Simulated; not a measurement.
How long does PBE0 take for Ca6O5?

Ca6O5 has 11 atoms, and is taken here with a charge of +1 and with spin multiplicity 2. A run at the PBE0-D4/def2-SVP level (214 basis functions) finished in 28 s, on 4 threads of an AMD EPYC 7B13 (Zen 3).

Neighbour distances: Ca–Ca 3.17 to 4.31 Å, Ca–O 2.05 to 2.35 Å, O–O 1.53 Å. Single points, computed with an electronic-structure code. Settings: def2-SVP (214 functions); unrestricted; no search from other starts. Each run used 4 threads of an AMD EPYC 7B13 (Zen 3).

Method      Energy (hartree)  Wall time  Notes
PBE-D4      −4439.48577       13 s       started from an earlier run
PBE0-D4     −4439.70872       28 s
r²SCANh-D4  −4440.75794       64 s       started from an earlier run

No ratio to PBE-D4 is drawn for PBE0-D4 or r²SCANh-D4, because of different settings or a start from an earlier run.

The PBE0-D4 run was launched with:
    dft run in.yaml --threads 4 --pin off --events-out ev --progress --plain --max-ram 6963MiB

Each time is the wall time of a single run on a shared host, where other jobs can slow it. The program was a development build of December 2026, and later builds may differ in speed. Results belong to these settings; their convergence is not shown here.
